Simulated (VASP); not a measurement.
How long does r²SCAN take for BaEuO3?

The system is a crystal of composition BaEuO3. A run at the r²SCAN-D4+U level (5 atoms, 5×5×5 k mesh) needed 15 min in VASP, with 1 MPI rank on an Intel Xeon.

Cell: 5 atoms, space group Pm-3m, edges of 4.437 Å, angles of 90°, 17.47 Å³ per atom. Single points with populations, computed with VASP 6.6.1. Settings: spin-polarised.

Method       Basis                       k mesh  Gap (eV)  Pressure (GPa)  Net moment (μB)  Wall time  Hardware                                               Notes
LDA          PAW (Ba_sv, Eu, O), 600 eV  6×6×6   none      −8.4            5.00             7.9 min    1 MPI rank, AMD EPYC (Zen 5)
PBE          PAW (Ba_sv, Eu, O), 520 eV  6×6×6   none      −2.4            1.29             9.5 min    1 MPI rank, Intel Xeon Platinum 8259CL (Cascade Lake)
r²SCAN-D4+U  PAW (Ba_sv, Eu, O), 800 eV  5×5×5   none      −5.9            3.00             15 min     1 MPI rank, Intel Xeon                                 U = 5 eV on Eu

No ratio to PBE is drawn for r²SCAN-D4+U, since the runs differ in hardware and settings. The time of r²SCAN-D4+U includes a first step with PBE, which took 5.6 min.

Each step of the r²SCAN-D4+U run was launched with:
    mpirun -np 1 vasp_std > vasp.out

Times are wall-clock times, each measured once on a host shared with other jobs, which makes it rough. Results belong to these settings; their convergence is not shown here.
